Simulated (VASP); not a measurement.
# What PBE and r²SCAN cost for LiTi2P4H3O16

The system is a periodic cell of composition LiTi2P4H3O16. A run at the r²SCAN level (26 atoms, 4×3×3 k mesh) finished in 5.7 min in VASP, on one NVIDIA H100 GPU and 4 MPI ranks on an AMD EPYC 7R13 (Zen 3). Every run below took under ten minutes.

Cell: 26 atoms, space group P1, edges of 5.022, 7.427 and 8.068 Å, angles of 90.2°, 92.4° and 102.3°, 11.30 Å³ per atom. Single points with forces, stress and field gradients, computed with VASP 6.6.1. Settings: a 4×3×3 k mesh; no spin polarisation.

| Method | Basis | Gap (eV) | Pressure (GPa) | Largest force (eV/Å) | Wall time | Hardware |
| --- | --- | --- | --- | --- | --- | --- |
| PBE | PAW (H, Li_sv, O, P, Ti_sv), 650 eV | 2.62 | −0.4 | 0.354 | 6.0 min | 1 × NVIDIA H100 + 1 MPI rank, AMD EPYC 7R13 (Zen 3) |
| r²SCAN | PAW (H, Li_sv, O, P, Ti_sv), 720 eV | 2.99 | −6.0 | 0.885 | 5.7 min | 1 × NVIDIA H100 + 4 MPI ranks, AMD EPYC 7R13 (Zen 3) |

No cost ratio is given, since the runs differ in hardware and settings. The time of r²SCAN includes a first step with PBE, which took 2.4 min. A busy host probably lengthened the runs of PBE and r²SCAN.

Each step of the r²SCAN run was launched with `mpirun -np 4 vasp_std > vasp.out`.

Each time is the wall time of a single run on a shared host, where other jobs can slow it. Other jobs may have used the GPU too. Gaps are read on the k mesh, which can miss the band edges. Results belong to these settings; their convergence is not shown here.
